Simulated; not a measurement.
# Timings for NiSb: PBE and r²SCAN

The system is a crystal of composition NiSb. A run at the r²SCAN level (2 atoms, 14×14×14 k mesh) took 20 s, on 1 thread of an Arm Neoverse V2. Every run below took under a minute.

Cell: 2 atoms, space group F-43m, edges of 4.038 Å, angles of 60°, 23.28 Å³ per atom. Single points with forces and stress, run with an electronic-structure code. Settings: a 14×14×14 k mesh. Hardware for each run: 1 thread of an Arm Neoverse V2.
- PBE (plane waves to 420 eV with PAW; spin-polarised; also populations and fields on a grid): 43 s; no gap, pressure 0.0 GPa
- r²SCAN (plane waves to 500 eV with PAW; no spin polarisation): 20 s; no gap, pressure −2.2 GPa

No ratio is drawn from the two times, since the runs differ in settings.

The r²SCAN run was launched with `dft run input.yaml --threads 1 --pin off --max-ram 2560MiB --backend cpu --events-out ev --progress --plain --runs-dir out`.

Each time is the wall time of a single run on a host shared with other jobs, which makes it rough. The times of the program are those of a development build of December 2026. Some runs may not have reached the lowest state. Results belong to these settings; their convergence is not shown here.
